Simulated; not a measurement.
C12H10O4Zr at 9 levels of theory: results, times and hardware

C12H10O4Zr has 27 atoms, and is taken here as neutral and with spin multiplicity 1. A run at the CCSD(T)/def2-SVP level (305 basis functions) finished in 38 s, on one NVIDIA H100 GPU and 2 threads of an AMD EPYC 7R13 (Zen 3), building on an earlier run. Every run below took under a minute.

Neighbour distances include: Zr–O 2.05 Å, Zr–C 2.53 to 2.97 Å, C–O 1.21 to 1.34 Å, C–C 1.42 to 1.58 Å. Single points, run with an electronic-structure code. Settings: no search from other starts. Hardware for each run: one NVIDIA H100 GPU and 2 threads of an AMD EPYC 7R13 (Zen 3).

Method     Basis                      Energy (hartree)  Correlation energy (hartree)  HOMO–LUMO gap (eV)  Dipole (D)  Wall time  Notes
PBE-D4     def2-TZVP (596 functions)  −810.89498        –                             2.58                8.61        3.4 s      density fitting; core potential; started from an earlier run; also forces
r²SCAN-D4  def2-TZVP (596 functions)  −811.37891        –                             2.93                9.01        4.5 s      density fitting; core potential; started from an earlier run; also forces
HF         STO-3G (117 functions)     −4253.54600       –                             11.39               –           1.5 s
B3LYP-D4   def2-TZVP (596 functions)  −811.79137        –                             4.34                –           3.1 s      density fitting; core potential; started from an earlier run
PBE0-D4    def2-TZVP (596 functions)  −810.88830        –                             4.76                –           3.9 s      density fitting; core potential; started from an earlier run
ωB97M-V    def2-TZVP (596 functions)  −811.41748        –                             8.87                –           5.5 s      density fitting; core potential; started from an earlier run
MP2        def2-TZVP (596 functions)  −809.83458        −3.15823                      –                   –           6.5 s      16 frozen orbitals; core potential; started from an earlier run
RPA@PBE    def2-TZVP (596 functions)  −811.26808        −4.79470                      –                   –           9.5 s      16 frozen orbitals; core potential; started from an earlier run
CCSD(T)    def2-SVP (305 functions)   −808.54662        −2.74522                      –                   –           38 s       16 frozen orbitals; core potential; started from an earlier run

No ratio to PBE-D4/def2-TZVP is drawn for the higher levels, because of different settings or a start from an earlier run.

The CCSD(T)/def2-SVP run was launched with:
    dft run in.yaml --threads 2 --pin off --events-out ev --progress --plain --max-ram 22528MiB --backend cuda --devices 0, --max-vram 18GiB

Times are wall-clock times, each measured once on a host shared with other jobs, which makes it rough. Other jobs may have used the GPU too. The times of the program are those of a development build of December 2026. Results belong to these settings; their convergence is not shown here.
